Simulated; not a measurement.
Ge2Si7H12O: results and run times by method

Ge2Si7H12O has 22 atoms, and is taken here as neutral and with spin multiplicity 1. A run at the CCSD(T)/def2-TZVPP level took 3.6 min, on one NVIDIA H100 GPU and 4 threads of an AMD EPYC 7R13 (Zen 3). Every run below took under five minutes.

Neighbour distances include: Ge–Ge 2.80 Å, Ge–Si 2.39 to 2.45 Å, Ge–O 1.76 to 1.90 Å, Si–Si 2.34 to 2.36 Å. Single points, computed with an electronic-structure code. Settings: def2-TZVPP. Hardware for each run: one NVIDIA H100 GPU and 4 threads of an AMD EPYC 7R13 (Zen 3).

Method     Energy (hartree)  Dipole (D)  Wall time  Notes
LDA        −6248.08333       2.17        6.9 s      also forces
PBE-D4     −6261.36543       2.03        5.8 s      also forces
B97M-V     −6261.76324       2.10        6.6 s      also forces
r²SCAN-D4  −6262.85193       2.30        8.5 s      also forces
B3LYP-D4   −6263.35636       2.42        5.7 s      also forces
PBE0-D4    −6261.65864       2.42        5.3 s      also forces
ωB97M-V    −6262.63879       2.81        12 s       also forces
B2PLYP     −6261.41710       –           8.6 s
MP2        −6256.82754       –           15 s
CCSD(T)    −6257.00802       –           3.6 min

No ratio to PBE-D4 is drawn for the higher levels, because of different settings or a GPU on a shared host.

Times are wall-clock times, each measured once on a shared host, where other jobs can slow it. Other jobs may have used the GPU too. The times of the program are those of a development build of December 2026. Unless noted, its times include a search for a lower state from other starts. Results belong to these settings; their convergence is not shown here.
